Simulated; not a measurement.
# What PBE and MP2 cost for Mo3O6

Mo3O6 has 9 atoms, and is taken here with a charge of +1 and with spin multiplicity 4, which need not be its ground state. A run at the MP2/def2-TZVP level (306 basis functions) needed 34 s, on 4 threads of an Arm Neoverse V2, building on an earlier run.

Neighbour distances: Mo–Mo 2.93 to 2.94 Å, Mo–O 1.66 to 1.90 Å. Single points, computed with an electronic-structure code. Settings: unrestricted; no search from other starts. Each run used 4 threads of an Arm Neoverse V2.

| Method | Basis | Energy (hartree) | Correlation energy (hartree) | Wall time | Notes |
| --- | --- | --- | --- | --- | --- |
| PBE-D4 | def2-TZVP (306 functions) | −655.93816 | – | 9.5 s | core potential; started from an earlier run |
| B97M-V | def2-TZVP (306 functions) | −656.11118 | – | 34 s | core potential; started from an earlier run |
| r²SCAN-D4 | def2-TZVP (306 functions) | −656.15914 | – | 24 s | core potential; started from an earlier run |
| HF | STO-3G (111 functions) | −12251.26729 | – | 11 s |  |
| PBE0-D4 | def2-TZVP (306 functions) | −655.69006 | – | 56 s | core potential; started from an earlier run |
| r²SCAN0-D4 | def2-TZVP (306 functions) | −655.83484 | – | 92 s | core potential; started from an earlier run |
| MP2 | def2-TZVP (306 functions) | −654.54449 | −2.68978 | 34 s | 6 frozen orbitals; core potential; started from an earlier run |

No ratio to PBE-D4/def2-TZVP is drawn for the higher levels, because of a start from an earlier run. ⟨S²⟩ of the unrestricted determinant reaches 6.53, against 3.75 for a pure spin state.

The MP2/def2-TZVP run was launched with `dft run in.yaml --threads 4 --pin off --events-out ev --progress --plain --max-ram 6963MiB`.

Each time is the wall time of a single run on a shared host, where other jobs can slow it. The times of the program are those of a development build of December 2026. The results hold for the settings shown, and need not be converged.
